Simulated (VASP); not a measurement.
# What PBEsol and HSE06 cost for Li32F31

The system is a supercell of composition Li32F31 with a charge of −1 per cell. A run at the HSE06 level (63 atoms, 1×1×1 shifted k mesh) finished in 12 min in VASP, with 1 MPI rank on an Intel Xeon 6975P-C (Granite Rapids).

Cell: 63 atoms, edges of 8.015 Å, angles of 90°, 8.17 Å³ per atom. Single points with forces and stress, run with VASP 6.6.1. Settings: plane waves to 650 eV with PAW (F, Li_sv); a 1×1×1 shifted k mesh; no spin polarisation; symmetry off. Each run used 1 MPI rank on an Intel Xeon 6975P-C (Granite Rapids).
- PBEsol: 2.9 min; largest force 0.018 eV/Å
- HSE06 (PRECFOCK = Fast): 12 min; largest force 0.047 eV/Å

No ratio is drawn from the two times, because of possibly different loads on the hosts. The time of HSE06 includes a first step with PBE, which took 2.3 min.

Each step of the HSE06 run was launched with `mpirun -np 1 vasp_std > vasp.out`.

Times are wall-clock times, each measured once on a host shared with other jobs, which makes it rough. The 1×1×1 mesh is coarse, and a denser one would cost more. The results hold for the settings shown, and need not be converged.
